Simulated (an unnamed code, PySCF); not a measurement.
What PBE and B3LYP cost for C3H9BS

C3H9BS (SMILES CB(C)CS) has 14 atoms, and is taken here as neutral and with spin multiplicity 1. An NMR calculation at the B3LYP/pcSseg-1 level (137 basis functions) finished in 9.8 s in PySCF, on 1 thread of an Arm Neoverse V2.

Neighbour distances: C–S 1.82 Å, B–C 1.57 to 1.58 Å, S–H 1.35 Å, C–H 1.10 to 1.11 Å. NMR calculations, computed with PySCF 2.14.0 (with in-house routines). Settings: pcSseg-1 (137 functions); density fitting. Each one ran with 1 thread of an Arm Neoverse V2.

Method  Mean C shielding (ppm)  Mean H shielding (ppm)  HOMO–LUMO gap (eV)  Wall time
KT3     163.9                   29.98                   3.96                14 s
PBE     159.8                   29.78                   3.82                14 s
B3LYP   160.2                   30.06                   5.64                9.8 s
PBE0    165.3                   29.91                   6.10                9.9 s
WP04    154.4                   30.38                   5.30                10 s

With matching settings and hardware, PBE0 took about 0.71 times as long as PBE. A ratio under one can come from fewer iterations or a quieter host.

Another geometry was used too. Neighbour distances: C–S 1.85 Å, B–C 1.57 to 1.58 Å, S–H 1.33 Å, C–H 1.09 Å. Single point, computed with the unnamed code. Settings: def2-SVP (119 functions); no search from other starts. r²SCAN-D4 result: energy −542.43857 hartree.

The r²SCAN-D4/def2-SVP run was launched with:
    dft run input.yaml --threads 2 --pin off --max-ram 4350MiB --events-out events.jsonl --progress --plain --runs-dir runs

Times are wall-clock times, each measured once on a host shared with other jobs, which makes it rough. The unnamed code was a development build of December 2026. The results hold for the settings shown, and need not be converged.
